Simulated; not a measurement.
# What PBE and CCSD(T) cost for AlBH3OCl

AlBH3OCl has 7 atoms, and is taken here as neutral and with spin multiplicity 1. A run at the CCSD(T)/def2-TZVPP level (188 basis functions) took 44 s, on 2 threads of an Arm Neoverse V1. Every run below took under a minute.

Neighbour distances include: B–Cl 1.78 Å, Al–O 1.70 Å, B–O 1.32 Å, Al–H 1.57 Å. Single points, run with an electronic-structure code. Settings: def2-TZVPP (188 functions). Hardware for each run: 2 threads of an Arm Neoverse V1.

| Method | Energy (hartree) | Correlation energy (hartree) | HOMO–LUMO gap (eV) | Wall time | Notes |
| --- | --- | --- | --- | --- | --- |
| PBE-D4 | −804.24688 | – | – | 2.0 s |  |
| r²SCAN-D4 | −804.58742 | – | – | 4.3 s |  |
| B3LYP-D4 | −804.75538 | – | – | 2.4 s |  |
| PBE0-D4 | −804.31536 | – | 7.31 | 2.8 s |  |
| ωB97M-V | −804.62380 | – | – | 9.5 s |  |
| CCSD(T) | −803.57754 | −0.65859 | – | 44 s | 12 frozen orbitals |

With matching settings and hardware, r²SCAN-D4 took about 2.1 times as long as PBE-D4, ωB97M-V about 4.8 times and CCSD(T) about 22 times.

The CCSD(T) run was launched with `dft run in.yaml --threads 2 --pin off --events-out ev --progress --plain --max-ram 4352MiB`.

Times are wall-clock times, each measured once on a shared host, where other jobs can slow it. The times of the program are those of a development build of December 2026. Unless noted, its times include a search for a lower state from other starts. The results hold for the settings shown, and need not be converged.
